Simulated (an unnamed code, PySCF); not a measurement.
# C5H7FGaN: results and run times by method

C5H7FGaN (SMILES CC#[N+][GaH2-][C]#CCF) has 15 atoms, and is taken here as neutral and with spin multiplicity 1.

Neighbour distances include: Ga–N 2.06 Å, Ga–C 1.97 Å, C–F 1.39 Å, C–N 1.15 Å. Single points, computed with the unnamed code. Hardware for each run: 2 threads of an Intel Xeon at 2.7 GHz.
- r²SCAN-D4 (def2-SVP, 165 functions; no search from other starts): 3.0 s; energy −2273.39816 hartree
- HF (STO-3G, 60 functions): 0.94 s; energy −2243.67802 hartree

No ratio is drawn from the two times, since the runs differ in settings.

Neighbour distances include: Ga–N 2.06 Å, Ga–C 1.97 Å, C–F 1.39 Å, C–N 1.15 Å. TDDFT calculation with polarisability and fields on a grid, computed with PySCF 2.14.0 (with in-house routines). Settings: 6-31G* (144 functions); density fitting; WP04 (1 singlet and 5 triplets; Tamm–Dancoff). Result: lowest singlet excitation 4.45 eV, HOMO–LUMO gap 5.00 eV.

The r²SCAN-D4/def2-SVP run was launched with `dft run input.yaml --threads 2 --pin off --max-ram 5220MiB --events-out events.jsonl --progress --plain --runs-dir runs`.

Times are wall-clock times, each measured once on a shared host, where other jobs can slow it. The unnamed code was a development build of December 2026, and later builds may differ in speed. Unless noted, its times include a search for a lower state from other starts. The results hold for the settings shown, and need not be converged.
